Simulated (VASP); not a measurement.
# What PBE and r²SCAN cost for La3Ga

The system is a crystal of composition La3Ga. A run at the r²SCAN level (4 atoms, 5×5×5 k mesh) took 2.0 min in VASP, with 1 MPI rank on an Intel Xeon 6975P-C (Granite Rapids).

Cell: 4 atoms, space group Pm-3m, edges of 4.931 Å, angles of 90°, 29.97 Å³ per atom. Single points, run with VASP 6.6.1. Settings: plane waves to 520 eV with PAW (Ga_d, La); no spin polarisation.
- LDA (7×7×7 mesh; also fields on a grid): 96 s with 1 MPI rank on an Intel Xeon; no gap, pressure −3.9 GPa
- PBE (6×6×6 mesh): 64 s with 1 MPI rank on an AMD EPYC 9R45 (Zen 5); no gap, pressure 0.4 GPa
- r²SCAN (5×5×5 mesh; also fields on a grid): 2.0 min with 1 MPI rank on an Intel Xeon 6975P-C (Granite Rapids); no gap, pressure 0.1 GPa

No ratio to PBE is drawn for r²SCAN, since the runs differ in hardware and settings. The time of r²SCAN includes a first step with PBE, which took 25 s.

Each step of the r²SCAN run was launched with `mpirun -np 1 vasp_std > vasp.out`.

Times are wall-clock times, each measured once on a shared host, where other jobs can slow it. Results belong to these settings; their convergence is not shown here.
